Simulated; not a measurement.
# OsN: results and run times by method

The system is a crystal of composition OsN. A run at the r²SCAN level (2 atoms, 10×10×9 k mesh) finished in 4.9 s, on 2 threads of an Arm Neoverse V2. Every run below took under ten seconds.

Cell: 2 atoms, space group P-6m2, edges of 2.916, 2.916 and 2.846 Å, angles of 90°, 90° and 120°, 10.48 Å³ per atom. Single points with forces, stress and bands on a path, computed with an electronic-structure code. Settings: a 10×10×9 k mesh; no spin polarisation. Hardware for each run: 2 threads of an Arm Neoverse V2.

| Method | Basis | Gap (eV) | Pressure (GPa) | Wall time | Notes |
| --- | --- | --- | --- | --- | --- |
| PBEsol | PAW, 420 eV | none | −12.6 | 2.3 s |  |
| RPBE | PAW, 420 eV | none | 2.8 | 2.4 s |  |
| r²SCAN | PAW, 500 eV | none | −8.2 | 4.9 s | also fields on a grid |

No ratio to PBEsol is drawn for r²SCAN, since the runs differ in settings.

The r²SCAN run was launched with `dft run input.yaml --threads 2 --pin off --max-ram 5632MiB --backend cpu --events-out ev --progress --plain --runs-dir out`.

Times are wall-clock times, each measured once on a shared host, where other jobs can slow it. The program was a development build of December 2026, and later builds may differ in speed. Results belong to these settings; their convergence is not shown here.
